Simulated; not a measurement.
# How long does CCSD(T) take for H2TeSO?

H2TeSO has 5 atoms, and is taken here as neutral and with spin multiplicity 1. A run at the CCSD(T)/def2-TZVPP level (151 basis functions) needed 14 s, on 2 threads of an AMD EPYC 9B45 (Zen 5).

Neighbour distances: Te–O 2.23 Å, S–O 1.69 Å, S–H 1.35 Å, O–H 0.97 Å. Single points, computed with an electronic-structure code. Settings: def2-TZVPP (151 functions); core potential. Each run used 2 threads of an AMD EPYC 9B45 (Zen 5).
- PBE-D4: 0.80 s; energy −742.35633 hartree
- r²SCAN-D4: 1.4 s; energy −742.64274 hartree
- B3LYP-D4: 0.90 s; energy −742.72520 hartree
- PBE0-D4: 0.80 s; energy −742.40042 hartree, HOMO–LUMO gap 2.37 eV
- ωB97M-V: 2.8 s; energy −742.53939 hartree
- CCSD(T) (10 frozen orbitals): 14 s; energy −741.42788 hartree, correlation energy −0.89651 hartree

At the same numerical settings on the same kind of machine, ωB97M-V took about 2.0 times as long as r²SCAN-D4, and CCSD(T) about 10 times. No ratio to r²SCAN-D4 is drawn for B3LYP-D4 or PBE0-D4, because of a very short run.

The CCSD(T) run was launched with `dft run in.yaml --threads 2 --pin off --events-out ev --progress --plain --max-ram 4352MiB`.

Times are wall-clock times, each measured once on a shared host, where other jobs can slow it. The program was a development build of December 2026, and later builds may differ in speed. Unless noted, its times include a search for a lower state from other starts. The results hold for the settings shown, and need not be converged.
